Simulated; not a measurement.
# How long does CCSD(T) take for GeSiH5OClF?

GeSiH5OClF (SMILES [F][GeH2][OH+][SiH2]Cl) has 10 atoms, and is taken here with a charge of +1 and with spin multiplicity 1. A run at the CCSD(T)/def2-SVP level (121 basis functions) needed 13 s, on 2 threads of an Intel Xeon 6975P-C (Granite Rapids). Every run below took under a minute.

Neighbour distances include: Ge–F 1.72 Å, Ge–O 1.97 Å, Si–Cl 2.02 Å, Si–O 1.80 Å. Single points, run with an electronic-structure code. Each run used 2 threads of an Intel Xeon 6975P-C (Granite Rapids).
- MP2 (def2-TZVPP, 264 functions; 21 frozen orbitals): 6.9 s; energy −3002.04995 hartree, correlation energy −1.04442 hartree
- CCSD(T) (def2-SVP, 121 functions; 21 frozen orbitals): 13 s; energy −3001.13182 hartree, correlation energy −0.88298 hartree

No cost ratio is given, since the runs differ in settings.

Another geometry was used too. Neighbour distances include: Ge–F 1.72 Å, Ge–O 2.06 Å, Si–Cl 2.00 Å, Si–O 1.74 Å. Single point, computed with an electronic-structure code. Settings: def2-SVP (121 functions); no search from other starts. r²SCAN-D4 took 1.4 s on 2 threads of an Intel Xeon 6975P-C (Granite Rapids). Result: energy −3003.83388 hartree, HOMO–LUMO gap 6.64 eV.

The CCSD(T)/def2-SVP run was launched with `dft run input.yaml --threads 2 --pin off --max-ram 4350MiB --events-out events.jsonl --progress --plain --runs-dir runs`.

Each time is the wall time of a single run on a host shared with other jobs, which makes it rough. The times of the program are those of a development build of December 2026. Unless noted, its times include a search for a lower state from other starts. The results hold for the settings shown, and need not be converged.
